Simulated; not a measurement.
# Timings for HfGa31As32: PBEsol and HSE06

The system is a supercell of composition HfGa31As32 with a charge of +1 per cell. A run at the HSE06 level (64 atoms, 1×1×1 shifted k mesh) finished in 42 s, on one NVIDIA GB200 GPU and 8 threads of an Arm Neoverse V2.

Cell: 64 atoms, edges of 11.320 Å, angles of 90°, 22.67 Å³ per atom. Single point with forces, populations and analysis of states, computed with an electronic-structure code. Settings: plane waves to 420 eV with PAW; a 1×1×1 shifted k mesh; no spin polarisation; symmetry off. HSE06 took 42 s on one NVIDIA GB200 GPU and 8 threads of an Arm Neoverse V2. Result: largest force 0.193 eV/Å.

At one k point in this cell, the results of HSE06 may be off.

Starting cell: 64 atoms, edges of 11.320 Å, angles of 90°, 22.67 Å³ per atom. Its atoms' positions may differ from those above. Relaxation of the atoms, computed with an electronic-structure code. Further output: populations. Settings: plane waves to 420 eV with PAW; a 1×1×1 shifted k mesh; no spin polarisation; symmetry off. PBEsol took 4.9 s on one NVIDIA GB200 GPU and 8 threads of an Arm Neoverse V2. Result: gap 1.31 eV.

The HSE06 run was launched with `dft run in.yaml --threads 8 --pin off --max-ram 118750MiB --runs-dir r --events-out ev --progress --plain --backend cuda --devices 0, --max-vram 170GiB`.

Each time is the wall time of a single run on a shared host, where other jobs can slow it. Other jobs may have used the GPU too. The times of the program are those of a development build of December 2026. Gaps lie between the cell's highest filled and lowest empty level on the k mesh. Results belong to these settings; their convergence is not shown here.
